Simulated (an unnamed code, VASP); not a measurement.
# The cost of calculations on Ta

The system is a crystal of composition Ta. A run at the r²SCAN level (3 atoms, 6×6×6 k mesh) finished in 8.0 min in VASP, with 1 MPI rank on an Intel Xeon Platinum 8481C (Sapphire Rapids).

Cell: 3 atoms, space group R-3m, edges of 7.787 Å, angles of 23.2°, 21.48 Å³ per atom. Single points with forces and stress, computed with VASP 6.6.1. Settings: a 6×6×6 k mesh; no spin polarisation.
- PBEsol (plane waves to 500 eV with PAW (Ta_pv)): 2.5 min with 1 MPI rank on an Intel Xeon Platinum 8488C (Sapphire Rapids); no gap, pressure −24.8 GPa, largest force 0.014 eV/Å
- r²SCAN (plane waves to 550 eV with PAW (Ta_pv)): 8.0 min with 1 MPI rank on an Intel Xeon Platinum 8481C (Sapphire Rapids); no gap, pressure −22.0 GPa, largest force 0.014 eV/Å

No ratio is drawn from the two times, since the runs differ in hardware and settings. The time of r²SCAN includes a first step with PBE, which took 1.9 min.

Starting cell: 1 atom, space group R-3m, edges of 2.902, 2.902 and 3.012 Å, angles of 90°, 61.2° and 120°, 18.26 Å³ per atom. Relaxation of the atoms and part of the cell, computed with the unnamed code. Settings: plane waves to 500 eV with PAW; a 12×12×14 k mesh; no spin polarisation; r²SCAN. Result: relaxed volume 18.00 Å³/atom, no gap.

Each step of the r²SCAN (VASP) run was launched with `mpirun -np 1 vasp_std > vasp.out`.

Each time is the wall time of a single run on a host shared with other jobs, which makes it rough. Results belong to these settings; their convergence is not shown here.
